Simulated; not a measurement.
# The cost of calculations on AgGeBiTe3

The system is a crystal of composition AgGeBiTe3. A run at the r²SCAN level (6 atoms, 6×6×6 k mesh) needed 98 s, on 2 threads of an Arm Neoverse N1. Every run below took under five minutes.

Cell: 6 atoms, space group Imm2, edges of 4.359, 6.148 and 7.555 Å, angles of 114°, 106.8° and 90°, 29.24 Å³ per atom. Single points with forces, stress, Bader charges and fields on a grid, computed with an electronic-structure code. Settings: plane waves to 500 eV with PAW; a 6×6×6 k mesh; no spin polarisation. Hardware for each run: 2 threads of an Arm Neoverse N1.
- PBE: 82 s; no gap, pressure 0.0 GPa, largest force 0.121 eV/Å
- r²SCAN: 98 s; no gap, pressure −0.8 GPa, largest force 0.059 eV/Å

No cost ratio is given, since the runs differ in settings.

The r²SCAN run was launched with `dft run input.yaml --threads 2 --pin off --max-ram 4096MiB --backend cpu --events-out ev --progress --plain --runs-dir out`.

Each time is the wall time of a single run on a host shared with other jobs, which makes it rough. The program was a development build of December 2026, and later builds may differ in speed. Results belong to these settings; their convergence is not shown here.
